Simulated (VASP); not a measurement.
# Timings for Sr2WZnO6: PBE and r²SCAN

The system is a slab of composition Sr2WZnO6. A run at the r²SCAN level (10 atoms, 4×4×1 shifted k mesh) took 27 min in VASP, with 1 MPI rank on an Intel Xeon.

Cell: 10 atoms, edges of 5.824, 5.362 and 18.507 Å, angles of 90°, 90° and 90.9°. Single point with forces, stress and fields on a grid, computed with VASP 6.6.1. Settings: plane waves to 520 eV with PAW (O, Sr_sv, W_sv, Zn); a 3×4×1 shifted k mesh; no spin polarisation. PBE took 9.1 min with 1 MPI rank on an Intel Xeon Platinum 8488C (Sapphire Rapids). Result: gap 0.25 eV, largest force 11.153 eV/Å.

The forces show that the atoms are well away from equilibrium.

Another structure of this composition: 10 atoms, edges of 5.611, 5.491 and 15.072 Å, angles of 90°, 90° and 118.5°. Single point with forces, stress and fields on a grid, computed with VASP 6.6.1. Settings: plane waves to 580 eV with PAW (O, Sr_sv, W_sv, Zn); a 4×4×1 shifted k mesh; no spin polarisation. r²SCAN took 27 min with 1 MPI rank on an Intel Xeon. Result: gap 0.03 eV, largest force 9.347 eV/Å.

The forces show that the atoms are well away from equilibrium. The time of r²SCAN includes a first step with PBE, which took 10 min.

Each step of the r²SCAN run was launched with `mpirun -np 1 vasp_std > vasp.out`.

Times are wall-clock times, each measured once on a shared host, where other jobs can slow it. Gaps lie between the cell's highest filled and lowest empty level on the k mesh. The results hold for the settings shown, and need not be converged.
